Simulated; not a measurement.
What PBE and HSE06 cost for AgInO2

The system is a crystal of composition AgInO2. A run at the HSE06 level (4 atoms, 6×6×4 k mesh) needed 4.3 min, on 2 threads of an Arm Neoverse N1. Every run below took under five minutes.

Cell: 4 atoms, space group P-4m2, edges of 3.441, 3.441 and 5.487 Å, angles of 90°, 16.24 Å³ per atom. Single points with forces, stress and bands on a path, computed with an electronic-structure code. Settings: no spin polarisation. Each run used 2 threads of an Arm Neoverse N1.

Method  Basis        k mesh  Gap (eV)  Pressure (GPa)  Largest force (eV/Å)  Wall time  Notes
PBE     PAW, 420 eV  8×8×6   none      4.0             0.271                 17 s       also fields on a grid
r²SCAN  PAW, 500 eV  8×8×6   none      0.0             0.005                 30 s
HSE06   PAW, 420 eV  6×6×4   0.61      0.4             0.260                 4.3 min    also fields on a grid
PBE0    PAW, 420 eV  6×6×4   1.27      0.2             0.267                 4.2 min    also fields on a grid

No ratio to PBE is drawn for r²SCAN, HSE06 or PBE0, since the runs differ in settings.

The starting cell is the same as above. Relaxation of cell and atoms, computed with an electronic-structure code. Further output: fields on a grid. Settings: plane waves to 420 eV with PAW; a 4×4×4 k mesh; no spin polarisation. HSE06 took 4.5 min on 2 threads of an Arm Neoverse N1. Result: relaxed volume 16.41 Å³/atom, gap 0.72 eV.

Starting cell: 4 atoms, space group P-4m2, edges of 3.490, 3.490 and 5.536 Å, angles of 90°, 16.86 Å³ per atom. Relaxations of cell and atoms, run with an electronic-structure code. Settings: a 6×6×4 k mesh; no spin polarisation. Hardware for each run: 2 threads of an Arm Neoverse N1.

Method  Basis        Relaxed volume (Å³/atom)  Gap (eV)  Wall time  Notes
LDA     PAW, 420 eV  15.37                     none      33 s
r²SCAN  PAW, 500 eV  16.24                     none      62 s       also fields on a grid

No ratio is drawn from the two times, since the runs differ in settings.

The HSE06 (single point) run was launched with:
    dft run input.yaml --threads 2 --pin off --max-ram 2211MiB --backend cpu --events-out ev --progress --plain --runs-dir out

Each time is the wall time of a single run on a host shared with other jobs, which makes it rough. The times of the program are those of a development build of December 2026. Gaps are read on the k mesh, which can miss the band edges. The results hold for the settings shown, and need not be converged.
